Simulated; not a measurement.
# How long does CCSD(T) take for CH4CuFSi?

CH4CuFSi (SMILES C[SiH](F)[Cu]) has 8 atoms, and is taken here as neutral and with spin multiplicity 1. A run at the CCSD(T)/def2-SVP level (97 basis functions) finished in 37 s, on 1 thread of an Intel Xeon at 2.5 GHz (Skylake/Cascade Lake). Every run below took under a minute.

Neighbour distances include: Cu–Si 2.24 Å, Si–F 1.65 Å, Si–C 1.88 Å, Si–H 1.50 Å. Single points, computed with an electronic-structure code. Each run used 1 thread of an Intel Xeon at 2.5 GHz (Skylake/Cascade Lake).
- PBE0 (def2-TZVPD, 204 functions; also forces): 27 s; energy −2070.00069 hartree, HOMO–LUMO gap 4.66 eV, dipole 3.41 D
- MP2 (def2-TZVPP, 224 functions; 12 frozen orbitals): 23 s; energy −2069.05382 hartree, correlation energy −1.42172 hartree
- CCSD(T) (def2-SVP, 97 functions; 12 frozen orbitals): 37 s; energy −2067.95741 hartree, correlation energy −0.83627 hartree

No ratio to PBE0/def2-TZVPD is drawn for MP2/def2-TZVPP or CCSD(T)/def2-SVP, since the runs differ in settings.

Another geometry was used too. Neighbour distances include: Cu–Si 2.26 Å, Si–F 1.65 Å, Si–C 1.92 Å, Si–H 1.48 Å. Single point, computed with an electronic-structure code. Settings: def2-SVP (97 functions); no search from other starts. r²SCAN-D4 took 6.6 s on 1 thread of an Intel Xeon at 2.5 GHz (Skylake/Cascade Lake). Result: energy −2069.87347 hartree.

The CCSD(T)/def2-SVP run was launched with `dft run input.yaml --threads 1 --pin off --max-ram 2610MiB --events-out events.jsonl --progress --plain --runs-dir runs`.

Each time is the wall time of a single run on a shared host, where other jobs can slow it. The times of the program are those of a development build of December 2026. Unless noted, its times include a search for a lower state from other starts. The results hold for the settings shown, and need not be converged.
